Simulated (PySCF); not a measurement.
# What LDA and PBE0 cost for C4H5F3

C4H5F3 (SMILES CC(F)=C(F)CF) has 12 atoms, and is taken here as neutral and with spin multiplicity 1. An NMR calculation at the PBE0/pcSseg-1 level (144 basis functions) took 13 s in PySCF, on 1 thread of an Arm Neoverse V1. Every run below took under a minute.

Neighbour distances: C–F 1.34 to 1.37 Å, C–C 1.34 to 1.50 Å, C–H 1.09 to 1.10 Å. NMR calculations, computed with PySCF 2.14.0 (with in-house routines). Settings: pcSseg-1 (144 functions); density fitting. Each one ran with 1 thread of an Arm Neoverse V1.

| Method | Mean C shielding (ppm) | Mean H shielding (ppm) | HOMO–LUMO gap (eV) | Wall time |
| --- | --- | --- | --- | --- |
| LDA | 78.4 | 27.50 | 4.93 | 16 s |
| KT2 | 87.9 | 27.91 | 5.04 | 20 s |
| BHandHLYP | 85.4 | 28.20 | 9.52 | 12 s |
| PBE0 | 85.8 | 28.03 | 7.27 | 13 s |
| ωB97X-D | 85.5 | 28.16 | 10.95 | 16 s |

With matching settings and hardware, PBE0 took about 0.82 times as long as LDA. A ratio under one can come from fewer iterations or a quieter host.

Each time is the wall time of a single run on a host shared with other jobs, which makes it rough. The results hold for the settings shown, and need not be converged.
